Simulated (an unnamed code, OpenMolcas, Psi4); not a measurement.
# What PBE and MP3 cost for CH2FNSi

CH2FNSi has 6 atoms, and is taken here with a charge of −1 and with spin multiplicity 2. A run at the MP3/6-311+G** level (108 basis functions) needed 27 s in Psi4, on 1 thread of an Intel Xeon 6975P-C (Granite Rapids). Every run below took under five minutes.

Neighbour distances include: Si–N 1.80 Å, Si–C 1.77 Å, C–F 1.31 Å, C–N 1.26 Å. Single points, computed with Psi4 1.11. Settings: 6-311+G** (108 functions); unrestricted.

| Method | Energy (hartree) | Correlation energy (hartree) | Wall time | Hardware | Notes |
| --- | --- | --- | --- | --- | --- |
| PBE | −483.03632 | – | 27 s | 1 thread, Intel Xeon 6975P-C (Granite Rapids) |  |
| M06-L | −483.34865 | – | 55 s | 1 thread, Intel Xeon 6975P-C (Granite Rapids) | also forces |
| r²SCAN | −483.26503 | – | 58 s | 1 thread, Intel Xeon 6975P-C (Granite Rapids) | also forces |
| HF | −481.75555 | – | 8.7 s | 1 thread, Intel Xeon 6975P-C (Granite Rapids) | also forces |
| B3LYP | −483.40490 | – | 28 s | 1 thread, Intel Xeon 6975P-C (Granite Rapids) |  |
| HSE06 | −483.08839 | – | 68 s | 1 thread, Intel Xeon Platinum 8488C (Sapphire Rapids) |  |
| PBE0 | −483.05536 | – | 37 s | 1 thread, Intel Xeon 6975P-C (Granite Rapids) | also forces |
| DSD-PBEP86 | −482.70485 | – | 38 s | 1 thread, Intel Xeon 6975P-C (Granite Rapids) | 8 frozen orbitals; density fitting for correlation |
| MP2 | −482.37513 | −0.61958 | 9.9 s | 1 thread, Intel Xeon 6975P-C (Granite Rapids) | 8 frozen orbitals |
| MP3 | −482.38105 | −0.62550 | 27 s | 1 thread, Intel Xeon 6975P-C (Granite Rapids) | 8 frozen orbitals |

With matching settings and hardware, PBE0 took about 0.66 times as long as M06-L. A ratio under one can come from fewer iterations or a quieter host. No ratio to M06-L is drawn for the other higher levels, since the runs differ in hardware or settings. The highest filled level lies above zero in at least one run, where the extra charge is then held only by the finite basis.

The geometry is the same as above. Single points, run with OpenMolcas 26.06. Settings: 6-311+G** (108 functions); unrestricted. Hardware for each run: 1 thread of an Arm Neoverse V2.

| Method | Energy (hartree) |
| --- | --- |
| PBE | −483.03632 |
| r²SCAN | −483.26508 |
| HF | −481.80675 |
| B3LYP | −483.40490 |

The highest filled level lies above zero in at least one run, where the extra charge is then held only by the finite basis.

Another geometry was used too. Neighbour distances include: Si–N 1.84 Å, Si–C 1.98 Å, C–F 1.40 Å, C–N 1.26 Å. Single points, computed with the unnamed code. Settings: def2-TZVP (142 functions); unrestricted. Each run used 1 thread of an Arm Neoverse V2.

| Method | Energy (hartree) | Correlation energy (hartree) | Notes |
| --- | --- | --- | --- |
| PBE | −483.08319 | – |  |
| r²SCAN | −483.31470 | – |  |
| HF | −481.86079 | – |  |
| ωB97M-V | −483.35331 | – |  |
| MP2 | −482.57892 | −0.71812 | 8 frozen orbitals |

No ratio to PBE is drawn for r²SCAN, ωB97M-V or MP2, because of searches for a lower state.

The MP3/6-311+G** run was launched with `psi4 -n 1 calc.inp calc.out`.

Times are wall-clock times, each measured once on a shared host, where other jobs can slow it. Results belong to these settings; their convergence is not shown here.
